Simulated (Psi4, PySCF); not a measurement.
# How long does CCSD(T) take for PHF3?

PHF3 (SMILES F[PH+](F)F) has 5 atoms, and is taken here with a charge of +1 and with spin multiplicity 1. A run at the CCSD(T)/DZVP level (62 basis functions) needed 15 s in PySCF, on 1 thread of an AMD EPYC (Zen 3). Every run below took under a minute.

Neighbour distances: P–F 1.52 Å, P–H 1.37 Å. The geometry need not be a minimum. Single points, run with PySCF 2.14.0.

| Method | Basis | Energy (hartree) | Correlation energy (hartree) | HOMO–LUMO gap (eV) | Wall time | Hardware | Notes |
| --- | --- | --- | --- | --- | --- | --- | --- |
| PBE | STO-3G (25 functions) | −632.50695 | – | 8.39 | 3.6 s | 1 thread, Intel Xeon 6975P-C (Granite Rapids) |  |
| SVWN5 | STO-3G (25 functions) | −629.72903 | – | 8.39 | 1.9 s | 1 thread, Intel Xeon 6975P-C (Granite Rapids) |  |
| r²SCAN | STO-3G (25 functions) | −632.87538 | – | 9.38 | 4.8 s | 1 thread, Intel Xeon 6975P-C (Granite Rapids) |  |
| B3LYP | STO-3G (25 functions) | −632.93237 | – | 11.30 | 3.6 s | 1 thread, Intel Xeon 6975P-C (Granite Rapids) |  |
| M06-2X | STO-3G (25 functions) | −632.97701 | – | 15.57 | 5.1 s | 1 thread, Intel Xeon 6975P-C (Granite Rapids) |  |
| PBE0 | STO-3G (25 functions) | −632.59897 | – | 12.08 | 3.6 s | 1 thread, Intel Xeon 6975P-C (Granite Rapids) |  |
| B2PLYP | STO-3G (25 functions) | −632.48774 | – | – | 3.3 s | 1 thread, Intel Xeon 6975P-C (Granite Rapids) | 8 frozen orbitals |
| MP2 | STO-3G (25 functions) | −631.41991 | −0.09536 | – | 0.56 s | 1 thread, Intel Xeon 6975P-C (Granite Rapids) | 8 frozen orbitals |
| CISD | STO-3G (25 functions) | −631.43985 | −0.11530 | – | 0.50 s | 1 thread, Intel Xeon 6975P-C (Granite Rapids) | 8 frozen orbitals |
| CCSD(T) | STO-3G (25 functions) | −631.45007 | −0.12552 | – | 0.63 s | 1 thread, Intel Xeon 6975P-C (Granite Rapids) | 8 frozen orbitals |
| CCSD(T) | DZVP (62 functions) | −639.99573 | −0.63778 | – | 15 s | 1 thread, AMD EPYC (Zen 3) | 8 frozen orbitals |
| CCSDT | STO-3G (25 functions) | −631.45137 | −0.12682 | – | 1.9 s | 1 thread, Intel Xeon 6975P-C (Granite Rapids) | 8 frozen orbitals |
| CCSDT(Q) | STO-3G (25 functions) | −631.45163 | −0.12708 | – | 6.3 s | 1 thread, Intel Xeon 6975P-C (Granite Rapids) | 8 frozen orbitals |
| CCSDTQ | STO-3G (25 functions) | −631.45156 | −0.12701 | – | 52 s | 1 thread, Intel Xeon 6975P-C (Granite Rapids) | 8 frozen orbitals |

At the same numerical settings on the same kind of machine, PBE0/STO-3G took about as long as PBE/STO-3G, B2PLYP/STO-3G about as long and CCSDTQ/STO-3G about 14 times as long. No ratio to PBE/STO-3G is drawn for some of the others, because of different hardware or settings or a very short run. CCSDTQ/STO-3G lies 1.49 millihartree below CCSD(T)/STO-3G.

The geometry is the same as above. Single points, run with Psi4 1.11.

| Method | Basis | Energy (hartree) | Correlation energy (hartree) | HOMO–LUMO gap (eV) | Notes |
| --- | --- | --- | --- | --- | --- |
| B86bPBE | 6-311+G** (102 functions) | −641.22885 | – | 9.49 | density fitting |
| r²SCAN | 3-21G (42 functions) | −637.58745 | – | 10.30 | also forces |
| HF | def2-SVP (65 functions) | −639.03547 | – | 22.50 |  |
| TPSSh | def2-SVPD (101 functions) | −640.90209 | – | 11.16 | also forces |
| B2PLYP | def2-SVP (65 functions) | −640.52335 | – | – | 8 frozen orbitals; density fitting for correlation |
| MP2 | 6-311G* (83 functions) | −640.19233 | −0.72378 | – | 8 frozen orbitals; density fitting for correlation |
| MP4 | 6-31G* (66 functions) | −640.03282 | −0.64602 | – | 8 frozen orbitals; Cartesian functions |

No ratio to B86bPBE/6-311+G** is drawn for the higher levels, since the runs differ in hardware or settings.

The CCSD(T)/DZVP run was launched with `OMP_NUM_THREADS=1 python calc.py`.

Each time is the wall time of a single run on a shared host, where other jobs can slow it. Results belong to these settings; their convergence is not shown here.
